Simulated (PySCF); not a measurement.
# C5H10GaNOSi: results and run times by method

C5H10GaNOSi (SMILES [SiH3]Oc1cccc[n+]1[GaH3-]) has 19 atoms, and is taken here as neutral and with spin multiplicity 1. An NMR calculation at the PBE0/pcSseg-1 level (234 basis functions) needed 58 s in PySCF, on 1 thread of an Arm Neoverse V1. Every run below took under five minutes.

Neighbour distances include: Ga–N 2.14 Å, Si–O 1.69 Å, C–O 1.32 Å, C–N 1.34 Å. NMR calculations, run with PySCF 2.14.0 (with in-house routines). Settings: pcSseg-1 (234 functions); density fitting. Hardware for each run: 1 thread of an Arm Neoverse V1.

| Method | Mean C shielding (ppm) | Mean H shielding (ppm) | HOMO–LUMO gap (eV) | Wall time | Notes |
| --- | --- | --- | --- | --- | --- |
| KT2 | 52.4 | 25.24 | 3.33 | 69 s |  |
| PBE0 | 43.1 | 25.28 | 5.28 | 58 s | also field gradients |

No ratio is drawn from the two times, since the runs differ in settings.

Times are wall-clock times, each measured once on a host shared with other jobs, which makes it rough. The results hold for the settings shown, and need not be converged.
